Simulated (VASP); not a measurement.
# YbNi3B2: results and run times by method

The system is a crystal of composition YbNi3B2. A run at the r²SCAN level (6 atoms, 5×5×8 k mesh) finished in 36 min in VASP, with 1 MPI rank on an Intel Xeon.

Cell: 6 atoms, space group P6/mmm, edges of 5.224, 5.224 and 2.876 Å, angles of 90°, 90° and 60°, 11.33 Å³ per atom. Single point with forces, stress and fields on a grid, computed with VASP 6.6.1. Settings: plane waves to 800 eV with PAW (B, Ni, Yb); a 5×5×8 k mesh; no spin polarisation. r²SCAN took 36 min with 1 MPI rank on an Intel Xeon. Result: no gap, pressure −6.2 GPa.

The time of r²SCAN includes a first step with PBE, which took 13 min.

Another cell: 6 atoms, space group P6/mmm, edges of 4.966, 4.966 and 2.992 Å, angles of 90°, 90° and 120°, 10.65 Å³ per atom. Single point with forces, stress and fields on a grid, run with VASP 6.6.1. Settings: plane waves to 520 eV with PAW (B, Ni, Yb); a 6×6×8 k mesh; no spin polarisation. PBE took 19 min with 1 MPI rank on an Intel Xeon Platinum 8259CL (Cascade Lake). Result: no gap, pressure 8.7 GPa.

Each step of the r²SCAN run was launched with `mpirun -np 1 vasp_std > vasp.out`.

Each time is the wall time of a single run on a shared host, where other jobs can slow it. Results belong to these settings; their convergence is not shown here.
